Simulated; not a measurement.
# The cost of calculations on CH2BO

CH2BO (SMILES C=B[O-]) has 5 atoms, and is taken here with a charge of −1 and with spin multiplicity 3, which need not be its ground state. A run at the CCSD(T)/def2-TZVPPD level (148 basis functions) needed 1.9 min, on 1 thread of an Arm Neoverse V1. Every run below took under five minutes.

Neighbour distances: B–O 1.26 Å, B–C 1.56 Å, C–H 1.09 to 1.11 Å. Single point, computed with an electronic-structure code. Settings: def2-TZVPPD (148 functions); unrestricted. CCSD(T) (3 frozen orbitals) took 1.9 min on 1 thread of an Arm Neoverse V1. Result: energy −139.11867 hartree, correlation energy −0.52063 hartree.

Another geometry was used too. Neighbour distances: B–O 1.25 Å, B–C 1.45 Å, C–H 1.09 Å. Single point, computed with an electronic-structure code. Settings: def2-TZVPD (132 functions); unrestricted. PBE0 took 9.6 s on 1 thread of an Arm Neoverse V1. Result: energy −139.23811 hartree.

The CCSD(T)/def2-TZVPPD run was launched with `dft run input.yaml --threads 1 --pin off --max-ram 2610MiB --events-out events.jsonl --progress --plain --runs-dir runs`.

Each time is the wall time of a single run on a host shared with other jobs, which makes it rough. The program was a development build of December 2026, and later builds may differ in speed. Unless noted, its times include a search for a lower state from other starts. Results belong to these settings; their convergence is not shown here.
